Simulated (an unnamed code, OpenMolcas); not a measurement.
# The cost of calculations on GeSiH4O2

GeSiH4O2 (SMILES [OH][Ge][O][SiH3]) has 8 atoms, and is taken here as neutral and with spin multiplicity 3, which need not be its ground state. A run at the CCSD(T)/def2-SVP level (98 basis functions) needed 2.6 min in the unnamed code, on 1 thread of an Arm Neoverse V1.

Neighbour distances: Ge–O 1.77 to 1.80 Å, Si–O 1.64 Å, Si–H 1.49 Å, O–H 0.96 Å. Single points, run with the unnamed code. Settings: def2-SVP (98 functions); unrestricted. Each one ran with 1 thread of an Arm Neoverse V1.

| Method | Energy (hartree) | Correlation energy (hartree) | Wall time | Notes |
| --- | --- | --- | --- | --- |
| PBE | −2518.19848 | – | 16 s |  |
| revPBE | −2518.55603 | – | 16 s |  |
| r²SCAN | −2518.72449 | – | 35 s |  |
| HF | −2515.86194 | – | 7.8 s |  |
| HSE06 | −2518.26811 | – | 19 s |  |
| PBE0 | −2518.28006 | – | 21 s |  |
| ωB97M-V | −2518.63789 | – | 3.1 min |  |
| PBE-QIDH | −2517.79142 | – | 23 s | 16 frozen orbitals |
| MP2 | −2516.52051 | −0.65857 | 12 s | 16 frozen orbitals |
| RPA@PBE | −2516.83619 | −1.04772 | 29 s | 16 frozen orbitals |
| CCSD(T) | −2516.56107 | −0.69914 | 2.6 min | 16 frozen orbitals |

No ratio to PBE is drawn for the higher levels, because of different settings or searches for a lower state. MP2 gives 94 % of the correlation energy of CCSD(T).

The geometry is the same as above. Single points, run with OpenMolcas 26.06. Settings: def2-SVP (98 functions); unrestricted. Each one ran with 1 thread of an Intel Xeon Platinum 8259CL (Cascade Lake).

| Method | Energy (hartree) | Dipole (D) |
| --- | --- | --- |
| PBE | −2518.19848 | 1.12 |
| r²SCAN | −2518.72438 | 1.07 |
| HF | −2515.86194 | 1.69 |
| PBE0 | −2518.28006 | 1.13 |

The CCSD(T) run was launched with `dft run job.yaml --threads 1 --pin off --max-ram 3480MiB --events-out events.jsonl --progress --plain --runs-dir runs`.

Times are wall-clock times, each measured once on a shared host, where other jobs can slow it. The unnamed code was a development build of December 2026, and later builds may differ in speed. Unless noted, its times include a search for a lower state from other starts. Results belong to these settings; their convergence is not shown here.
